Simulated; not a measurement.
# C7H16CuN2P at 3 levels of theory: results, times and hardware

C7H16CuN2P has 27 atoms, and is taken here with a charge of −1 and with spin multiplicity 2. A run at the PBE0-D4/def2-TZVP level (457 basis functions) took 11 s, on one NVIDIA H100 GPU and 2 threads of an AMD EPYC 7R13 (Zen 3). Every run below took under a minute.

Neighbour distances include: Cu–P 2.13 Å, Cu–N 1.92 Å, C–N 1.33 to 1.45 Å, C–C 1.41 to 1.51 Å. Single points, computed with an electronic-structure code. Settings: def2-TZVP (457 functions); unrestricted; no search from other starts; density fitting. Each run used one NVIDIA H100 GPU and 2 threads of an AMD EPYC 7R13 (Zen 3).
- BLYP-D4 (started from an earlier run): 9.0 s; energy −2367.87653 hartree
- PBE-D4 (started from an earlier run): 9.0 s; energy −2367.03191 hartree
- PBE0-D4: 11 s; energy −2367.07725 hartree

No ratio to PBE-D4 is drawn for PBE0-D4, since the runs differ in settings. The highest filled level lies above zero in at least one run, where the extra charge is then held only by the finite basis.

The PBE0-D4 run was launched with `dft run in.yaml --threads 2 --pin off --events-out ev --progress --plain --max-ram 22528MiB --backend cuda --devices 0, --max-vram 18GiB`.

Each time is the wall time of a single run on a shared host, where other jobs can slow it. Other jobs may have used the GPU too. The times of the program are those of a development build of December 2026. Results belong to these settings; their convergence is not shown here.
